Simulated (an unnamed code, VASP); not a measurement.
# The cost of calculations on CuAl2

The system is a crystal of composition CuAl2. A run at the HSE06 level (6 atoms, 6×6×6 k mesh) took 47 s in the unnamed code, on 4 threads of an Intel Xeon at 2.3 GHz.

Cell: 6 atoms, space group I4/mcm, edges of 4.877 Å, angles of 104.2°, 104.2° and 120.7°, 14.45 Å³ per atom. Single points with forces and stress, computed with the unnamed code. Settings: no spin polarisation.

| Method | Basis | k mesh | Gap (eV) | Pressure (GPa) | Largest force (eV/Å) | Wall time | Hardware |
| --- | --- | --- | --- | --- | --- | --- | --- |
| PBEsol | PAW (an earlier set), 420 eV | 4×4×4 | none | 0.1 | 0.073 | 0.88 s | 3 threads, Intel Xeon at 2.3 GHz |
| r²SCAN | PAW (an earlier set), 500 eV | 10×10×10 | none | −0.4 | 0.015 | 6.8 s | 4 threads, Intel Xeon Platinum 8488C (Sapphire Rapids) |
| HSE06 | PAW (an earlier set), 420 eV | 6×6×6 | none | 2.4 | 0.049 | 47 s | 4 threads, Intel Xeon at 2.3 GHz |

No ratio to PBEsol is drawn for r²SCAN or HSE06, since the runs differ in hardware and settings.

Starting cell: 6 atoms, space group I4/mcm, edges of 4.935 Å, angles of 104.1°, 104.1° and 120.8°, 14.96 Å³ per atom. Relaxations of cell and atoms, run with VASP 6.6.1. Settings: plane waves to 600 eV with PAW (Al, Cu); a 10×10×10 k mesh; no spin polarisation.

| Method | Relaxed volume (Å³/atom) | Gap (eV) |
| --- | --- | --- |
| LDA | 14.08 | none |
| r²SCAN | 14.38 | none |

The cell relaxes to 14.38 Å³ per atom with r²SCAN, against 14.08 with LDA.

The HSE06 run was launched with `dft run input.yaml --threads 4 --pin off --max-ram 6144MiB --backend cpu --events-out ev --progress --plain --runs-dir out`.

Times are wall-clock times, each measured once on a host shared with other jobs, which makes it rough. The unnamed code was a development build of December 2026, and later builds may differ in speed. Results belong to these settings; their convergence is not shown here.
